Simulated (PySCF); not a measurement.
# Timings for C4H5FN2: ωB97X-D and PBE0

C4H5FN2 (SMILES CN=CC(F)C#N) has 12 atoms, and is taken here as neutral and with spin multiplicity 1. An NMR calculation at the PBE0/pcSseg-1 level (144 basis functions) finished in 18 s in PySCF, on 1 thread of an Intel Xeon Platinum 8259CL (Cascade Lake). Every run below took under a minute.

Neighbour distances: C–F 1.37 Å, C–N 1.16 to 1.43 Å, C–C 1.47 to 1.51 Å, C–H 1.10 to 1.11 Å. TDDFT calculation with polarisability, computed with PySCF 2.14.0 (with in-house routines). Settings: def2-SVPD (183 functions); density fitting; continuum solvent, chloroform. ωB97X-D (6 singlets) took 27 s on 1 thread of an Intel Xeon Platinum 8259CL (Cascade Lake). Result: lowest singlet excitation 4.89 eV, HOMO–LUMO gap 10.37 eV.

The geometry is the same as above. NMR calculation with field gradients, computed with PySCF 2.14.0 (with in-house routines). Settings: pcSseg-1 (144 functions); density fitting; continuum solvent, chloroform. PBE0 took 18 s on 1 thread of an Intel Xeon Platinum 8259CL (Cascade Lake). Result: mean C shielding 80.2 ppm, mean H shielding 26.39 ppm, HOMO–LUMO gap 6.68 eV.

Times are wall-clock times, each measured once on a shared host, where other jobs can slow it. The results hold for the settings shown, and need not be converged.
